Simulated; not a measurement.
# MnGe2TeO3 at 2 levels of theory: results, times and hardware

The system is a crystal of composition MnGe2TeO3. A run at the r²SCAN level (7 atoms, 10×10×4 k mesh) needed 3.2 min, on 1 thread of an Arm Neoverse V2.

Cell: 7 atoms, space group P4/mmm, edges of 3.190, 3.190 and 11.299 Å, angles of 90°, 16.42 Å³ per atom. Single points with forces, stress and populations, run with an electronic-structure code. Settings: spin-polarised. Each run used 1 thread of an Arm Neoverse V2.
- PBE (plane waves to 420 eV with PAW; 6×6×2 mesh): 30 s; no gap, pressure 0.2 GPa, largest force 0.046 eV/Å, net moment 4.40 μB
- r²SCAN (plane waves to 500 eV with PAW; 10×10×4 mesh): 3.2 min; no gap, pressure −2.0 GPa, largest force 0.226 eV/Å, net moment 4.48 μB

No ratio is drawn from the two times, since the runs differ in settings.

The r²SCAN run was launched with `dft run input.yaml --threads 1 --pin off --max-ram 2560MiB --backend cpu --events-out ev --progress --plain --runs-dir out`.

Times are wall-clock times, each measured once on a host shared with other jobs, which makes it rough. The times of the program are those of a development build of December 2026. With spin, its times can include a search for a lower state. Some runs may not have reached the lowest state. The results hold for the settings shown, and need not be converged.
